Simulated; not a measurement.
Si2NH6F: results and run times by method

Si2NH6F (SMILES F[SiH3].N=[SiH2]) has 10 atoms, and is taken here as neutral and with spin multiplicity 1. A run at the r²SCAN-D4/def2-SVP level (94 basis functions) took 6.9 s, on 1 thread of an AMD EPYC (Zen 3).

Neighbour distances: Si–F 1.61 Å, Si–N 1.61 Å, Si–H 1.45 to 1.47 Å, N–H 1.01 Å. No bond of normal length joins SiH3F and SiNH3, which come within 2.92 Å. Single points, run with an electronic-structure code. Each one ran with 1 thread of an AMD EPYC (Zen 3).

Method     Basis                    Energy (hartree)  Wall time  Notes
r²SCAN-D4  def2-SVP (94 functions)  −736.73715        6.9 s      no search from other starts
HF         STO-3G (34 functions)    −726.36197        0.91 s

No ratio is drawn from the two times, since the runs differ in settings.

The r²SCAN-D4/def2-SVP run was launched with:
    dft run input.yaml --threads 1 --pin off --max-ram 2610MiB --events-out events.jsonl --progress --plain --runs-dir runs

Times are wall-clock times, each measured once on a host shared with other jobs, which makes it rough. The program was a development build of December 2026, and later builds may differ in speed. Unless noted, its times include a search for a lower state from other starts. Results belong to these settings; their convergence is not shown here.
